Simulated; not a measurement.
# CHAlNaSi at 3 levels of theory: results, times and hardware

CHAlNaSi (SMILES [Na][Al+][CH]=[Si]) has 5 atoms, and is taken here with a charge of +1 and with spin multiplicity 1. A run at the CCSD(T)/def2-TZVPP level (161 basis functions) took 52 s, on 1 thread of an AMD EPYC (Zen 3). Every run below took under a minute.

Neighbour distances: Na–Al 3.06 Å, Si–C 1.72 Å, Al–C 1.90 Å, C–H 1.11 Å. Single points, run with an electronic-structure code. Each run used 1 thread of an AMD EPYC (Zen 3).

| Method | Basis | Energy (hartree) | Correlation energy (hartree) | HOMO–LUMO gap (eV) | Wall time | Notes |
| --- | --- | --- | --- | --- | --- | --- |
| PBE0 | def2-TZVPD (167 functions) | −732.29730 | – | 4.29 | 7.8 s | also forces |
| CCSD(T) | def2-TZVPP (161 functions) | −731.46644 | −0.52006 | – | 52 s | 12 frozen orbitals |

No cost ratio is given, since the runs differ in settings.

Another geometry was used too. Neighbour distances: Na–Al 2.83 Å, Si–C 1.79 Å, Al–C 1.90 Å, C–H 1.10 Å. Single point, run with an electronic-structure code. Settings: def2-SVP (70 functions); no search from other starts. r²SCAN-D4 took 5.1 s on 1 thread of an AMD EPYC (Zen 3). Result: energy −732.28281 hartree.

The CCSD(T)/def2-TZVPP run was launched with `dft run input.yaml --threads 1 --pin off --max-ram 2610MiB --events-out events.jsonl --progress --plain --runs-dir runs`.

Each time is the wall time of a single run on a host shared with other jobs, which makes it rough. The times of the program are those of a development build of December 2026. Unless noted, its times include a search for a lower state from other starts. Results belong to these settings; their convergence is not shown here.
